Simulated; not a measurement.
# Cs3 at 4 levels of theory: results, times and hardware

Cs3 has 3 atoms, and is taken here with a charge of +1 and with spin multiplicity 1. A run at the CCSD(T)/def2-TZVPP level (108 basis functions) finished in 4.7 s, on 4 threads of an Arm Neoverse V2, building on an earlier run. Every run below took under ten seconds.

Neighbour distances: Cs–Cs 4.94 Å. Single points, run with an electronic-structure code. Settings: core potential. Hardware for each run: 4 threads of an Arm Neoverse V2.

| Method | Basis | Energy (hartree) | Correlation energy (hartree) | HOMO–LUMO gap (eV) | Wall time | Notes |
| --- | --- | --- | --- | --- | --- | --- |
| PBE | def2-TZVP (87 functions) | −60.35116 | – | 0.81 | 1.1 s | no search from other starts; started from an earlier run |
| r²SCAN | def2-TZVP (87 functions) | −60.35130 | – | 0.99 | 2.2 s | no search from other starts; started from an earlier run |
| PBE0 | def2-TZVP (87 functions) | −60.32867 | – | 1.56 | 1.2 s |  |
| CCSD(T) | def2-TZVPP (108 functions) | −59.94648 | −0.48557 | – | 4.7 s | no frozen orbitals; no search from other starts; started from an earlier run |

No ratio to PBE/def2-TZVP is drawn for r²SCAN/def2-TZVP, PBE0/def2-TZVP or CCSD(T)/def2-TZVPP, because of different settings or a start from an earlier run.

The CCSD(T)/def2-TZVPP run was launched with `dft run in.yaml --threads 4 --pin off --events-out ev --progress --plain --max-ram 3916MiB`.

Each time is the wall time of a single run on a shared host, where other jobs can slow it. The times of the program are those of a development build of December 2026. Unless noted, its times include a search for a lower state from other starts. The results hold for the settings shown, and need not be converged.
